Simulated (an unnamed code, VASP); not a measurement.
# What PBEsol and HSE06 cost for MgZnO2

The system is an interface cell of composition MgZnO2. A run at the HSE06 level (4 atoms, 4×4×2 k mesh) needed 5.8 min in VASP, with 1 MPI rank on an AMD EPYC (Zen 5).

Cell: 4 atoms, edges of 3.230, 3.230 and 5.187 Å, angles of 90°, 90° and 120°. Single points with forces and stress, run with VASP 6.6.1. Settings: plane waves to 520 eV with PAW (Mg, O, Zn); no spin polarisation. Each one ran with 1 MPI rank on an AMD EPYC (Zen 5).
- PBEsol (6×6×4 mesh): 17 s; gap 1.70 eV, largest force 0.065 eV/Å
- HSE06 (4×4×2 mesh): 5.8 min; gap 3.50 eV, largest force 0.180 eV/Å

No ratio is drawn from the two times, since the runs differ in settings. The time of HSE06 includes a first step with PBE, which took 7.1 s.

The cell is the same as above. Single point with forces, populations and analysis of states, run with the unnamed code. Settings: plane waves to 420 eV with PAW; a 4×4×2 k mesh; no spin polarisation. HSE06 result: gap 3.54 eV, largest force 0.114 eV/Å.

Each step of the HSE06 (VASP) run was launched with `mpirun -np 1 vasp_std > vasp.out`.

Each time is the wall time of a single run on a host shared with other jobs, which makes it rough. The unnamed code was a development build of December 2026. Gaps lie between the cell's highest filled and lowest empty level on the k mesh. The results hold for the settings shown, and need not be converged.
